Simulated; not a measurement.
CH5AlFSn: results and run times by method

CH5AlFSn (SMILES [CH3][Al]([F])[SnH2+]) has 9 atoms, and is taken here with a charge of +1 and with spin multiplicity 1. A run at the CCSD(T)/def2-SVP level (97 basis functions) needed 14 s, on 2 threads of an Intel Xeon at 2.5 GHz (Skylake/Cascade Lake).

Neighbour distances include: Al–Sn 2.73 Å, Al–F 1.66 Å, Al–C 1.91 Å, Sn–H 1.71 Å. Single points, run with an electronic-structure code. Settings: core potential. Each one ran with 2 threads of an Intel Xeon at 2.5 GHz (Skylake/Cascade Lake).

Method   Basis                       Energy (hartree)  Correlation energy (hartree)  HOMO–LUMO gap (eV)  Wall time  Notes
PBE0     def2-TZVPD (221 functions)  −597.29653        –                             4.46                14 s       also forces
MP2      def2-TZVPP (224 functions)  −596.18423        −0.80206                      –                   11 s       11 frozen orbitals
CCSD(T)  def2-SVP (97 functions)     −595.64931        −0.53521                      –                   14 s       11 frozen orbitals

No ratio to PBE0/def2-TZVPD is drawn for MP2/def2-TZVPP or CCSD(T)/def2-SVP, since the runs differ in settings.

Another geometry was used too. Neighbour distances include: Al–Sn 2.91 Å, Al–F 1.64 Å, Al–C 1.97 Å, Sn–H 1.76 Å. Single point, run with an electronic-structure code. Settings: def2-SVP (97 functions); no search from other starts; core potential. r²SCAN-D4 took 2.4 s on 2 threads of an Intel Xeon at 2.5 GHz (Skylake/Cascade Lake). Result: energy −597.25991 hartree.

The CCSD(T)/def2-SVP run was launched with:
    dft run input.yaml --threads 2 --pin off --max-ram 4350MiB --events-out events.jsonl --progress --plain --runs-dir runs

Times are wall-clock times, each measured once on a host shared with other jobs, which makes it rough. The program was a development build of December 2026, and later builds may differ in speed. Unless noted, its times include a search for a lower state from other starts. Results belong to these settings; their convergence is not shown here.
